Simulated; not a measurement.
# The cost of calculations on C5H4N2

C5H4N2 (SMILES C#Cn1ccnc1) has 11 atoms, and is taken here as neutral and with spin multiplicity 1. A run at the CCSD(T)/def2-SVP level (118 basis functions) took 21 s, on 2 threads of an Intel Xeon at 2.7 GHz.

Neighbour distances: C–N 1.30 to 1.39 Å, C–C 1.21 to 1.37 Å, C–H 1.07 to 1.09 Å. Single points, computed with an electronic-structure code. Hardware for each run: 2 threads of an Intel Xeon at 2.7 GHz.
- MP2 (def2-TZVPP, 273 functions; 7 frozen orbitals): 15 s; energy −301.74705 hartree, correlation energy −1.16531 hartree
- CCSD(T) (def2-SVP, 118 functions; 7 frozen orbitals): 21 s; energy −301.27550 hartree, correlation energy −1.03057 hartree

No ratio is drawn from the two times, since the runs differ in settings.

Another geometry was used too. Neighbour distances: C–N 1.30 to 1.37 Å, C–C 1.20 to 1.36 Å, C–H 1.05 to 1.07 Å. Single point, computed with an electronic-structure code. Settings: def2-SVP (118 functions); no search from other starts. r²SCAN-D4 took 2.1 s on 2 threads of an Intel Xeon at 2.7 GHz. Result: energy −301.94759 hartree, HOMO–LUMO gap 4.98 eV.

The CCSD(T)/def2-SVP run was launched with `dft run input.yaml --threads 2 --pin off --max-ram 5220MiB --events-out events.jsonl --progress --plain --runs-dir runs`.

Times are wall-clock times, each measured once on a host shared with other jobs, which makes it rough. The times of the program are those of a development build of December 2026. Unless noted, its times include a search for a lower state from other starts. The results hold for the settings shown, and need not be converged.
